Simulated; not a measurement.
# Timings for CHAlO: r²SCAN, CCSD(T) and more

CHAlO (SMILES [CH]=[O+][Al]) has 4 atoms, and is taken here with a charge of +1 and with spin multiplicity 2. A run at the CCSD(T)/def2-TZVPP level (118 basis functions) took 14 s, on 2 threads of an Arm Neoverse V1.

Neighbour distances: Al–O 2.25 Å, C–O 1.19 Å, C–H 1.11 Å. Single points, computed with an electronic-structure code. Settings: unrestricted. Hardware for each run: 2 threads of an Arm Neoverse V1.
- PBE0 (def2-TZVPD, 129 functions; also forces): 2.8 s; energy −355.82736 hartree
- CCSD(T) (def2-TZVPP, 118 functions; 7 frozen orbitals): 14 s; energy −355.42298 hartree, correlation energy −0.42753 hartree

No ratio is drawn from the two times, since the runs differ in settings.

Another geometry was used too. Neighbour distances: Al–O 1.75 Å, C–O 1.22 Å, C–H 1.10 Å. Single point, computed with an electronic-structure code. Settings: def2-SVP (51 functions); unrestricted; no search from other starts. r²SCAN-D4 took 1.5 s on 2 threads of an Arm Neoverse V1. Result: energy −355.73931 hartree.

The CCSD(T)/def2-TZVPP run was launched with `dft run input.yaml --threads 2 --pin off --max-ram 4350MiB --events-out events.jsonl --progress --plain --runs-dir runs`.

Each time is the wall time of a single run on a shared host, where other jobs can slow it. The times of the program are those of a development build of December 2026. Unless noted, its times include a search for a lower state from other starts. Results belong to these settings; their convergence is not shown here.
